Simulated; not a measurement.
Timings for C6H9ClF: HF and r²SCAN

C6H9ClF (SMILES CCC[C+](Cl)C=CF) has 17 atoms, and is taken here with a charge of +1 and with spin multiplicity 1. A run at the r²SCAN-D4/def2-SVP level (161 basis functions) finished in 2.8 s, on 4 threads of an Arm Neoverse V1. Every run below took under ten seconds.

Neighbour distances: C–Cl 1.67 Å, C–F 1.30 Å, C–C 1.36 to 1.57 Å, C–H 1.08 to 1.09 Å. Single points, run with an electronic-structure code. Hardware for each run: 4 threads of an Arm Neoverse V1.

Method     Basis                     Energy (hartree)  Wall time  Notes
r²SCAN-D4  def2-SVP (161 functions)  −793.17609        2.8 s      no search from other starts
HF         STO-3G (53 functions)     −782.02984        0.28 s

No ratio is drawn from the two times, since the runs differ in settings.

The r²SCAN-D4/def2-SVP run was launched with:
    dft run input.yaml --threads 4 --pin off --max-ram 7830MiB --events-out events.jsonl --progress --plain --runs-dir runs

Times are wall-clock times, each measured once on a shared host, where other jobs can slow it. The times of the program are those of a development build of December 2026. Unless noted, its times include a search for a lower state from other starts. Results belong to these settings; their convergence is not shown here.
